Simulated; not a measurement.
# CH2BNa at 6 levels of theory: results, times and hardware

CH2BNa has 5 atoms, and is taken here as neutral and with spin multiplicity 1. A run at the CCSD(T)/def2-TZVPP level (122 basis functions) needed 13 s, on 2 threads of an Arm Neoverse V1. Every run below took under a minute.

Neighbour distances include: Na–C 2.33 Å, Na–B 2.57 Å, B–C 1.33 Å, C–H 1.07 Å. Single points, computed with an electronic-structure code. Settings: def2-TZVPP (122 functions). Hardware for each run: 2 threads of an Arm Neoverse V1.
- PBE-D4: 1.9 s; energy −226.19926 hartree
- r²SCAN-D4: 3.5 s; energy −226.33687 hartree
- B3LYP-D4: 3.3 s; energy −226.43725 hartree
- PBE0-D4: 2.7 s; energy −226.22048 hartree, HOMO–LUMO gap 3.62 eV
- ωB97M-V: 7.0 s; energy −226.36305 hartree
- CCSD(T) (3 frozen orbitals): 13 s; energy −226.00196 hartree, correlation energy −0.48214 hartree

No ratio to PBE-D4 is drawn for the higher levels, because of possibly different loads on the hosts.

The CCSD(T) run was launched with `dft run in.yaml --threads 2 --pin off --events-out ev --progress --plain --max-ram 4352MiB`.

Each time is the wall time of a single run on a host shared with other jobs, which makes it rough. The times of the program are those of a development build of December 2026. Unless noted, its times include a search for a lower state from other starts. Results belong to these settings; their convergence is not shown here.
